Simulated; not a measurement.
# Ga3BSb4: results and run times by method

The system is a crystal of composition Ga3BSb4. A run at the HSE06 level (8 atoms, 4×4×4 k mesh) took 6.5 min, on 4 threads of an Arm Neoverse V1. Every run below took under ten minutes.

Cell: 8 atoms, space group R3m, edges of 13.955 Å, angles of 17.3°, 26.13 Å³ per atom. Single points with forces, stress and bands on a path, run with an electronic-structure code. Settings: no spin polarisation. Each one ran with 4 threads of an Arm Neoverse V1.

| Method | Basis | k mesh | Gap (eV) | Pressure (GPa) | Largest force (eV/Å) | Wall time | Notes |
| --- | --- | --- | --- | --- | --- | --- | --- |
| PBE | PAW, 420 eV | 8×8×8 | none | 1.8 | 0.124 | 38 s |  |
| r²SCAN | PAW, 500 eV | 8×8×8 | none | 0.0 | 0.075 | 77 s | also fields on a grid |
| HSE06 | PAW, 420 eV | 4×4×4 | none | 0.1 | 0.103 | 6.5 min |  |

No ratio to PBE is drawn for r²SCAN or HSE06, since the runs differ in settings.

Starting cell: 8 atoms, space group R3m, edges of 14.111 Å, angles of 17.3°, 26.96 Å³ per atom. Relaxation of cell and atoms, computed with an electronic-structure code. Settings: plane waves to 500 eV with PAW; a 6×6×6 k mesh; no spin polarisation. r²SCAN took 2.8 min on 4 threads of an Arm Neoverse V1. Result: relaxed volume 26.13 Å³/atom, no gap.

The HSE06 run was launched with `dft run input.yaml --threads 4 --pin off --max-ram 6451MiB --backend cpu --events-out ev --progress --plain --runs-dir out`.

Each time is the wall time of a single run on a host shared with other jobs, which makes it rough. The times of the program are those of a development build of December 2026. Results belong to these settings; their convergence is not shown here.
